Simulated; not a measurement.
# Ti8TaSi14 at 3 levels of theory: results, times and hardware

The system is a supercell of composition Ti8TaSi14. A run at the r²SCAN level (23 atoms, 5×3×3 k mesh) finished in 33 s, on 8 threads of an Arm Neoverse V2.

Cell: 23 atoms, edges of 5.950, 9.814 and 9.568 Å, angles of 75.7°, 53.1° and 51.2°, 14.80 Å³ per atom. Single points with forces, run with an electronic-structure code. Settings: a 5×3×3 k mesh; no spin polarisation. Each run used 8 threads of an Arm Neoverse V2.

| Method | Basis | Gap (eV) | Largest force (eV/Å) | Wall time |
| --- | --- | --- | --- | --- |
| LDA | PAW (an earlier set), 420 eV | none | 0.180 | 13 s |
| PBEsol | PAW (an earlier set), 420 eV | none | 0.097 | 13 s |
| r²SCAN | PAW (an earlier set), 500 eV | none | 0.112 | 33 s |

No ratio to LDA is drawn for r²SCAN, since the runs differ in settings.

The r²SCAN run was launched with `dft run input.yaml --threads 8 --pin off --max-ram 19783MiB --backend cpu --events-out ev --progress --plain --runs-dir out`.

Each time is the wall time of a single run on a shared host, where other jobs can slow it. The program was a development build of December 2026, and later builds may differ in speed. The results hold for the settings shown, and need not be converged.
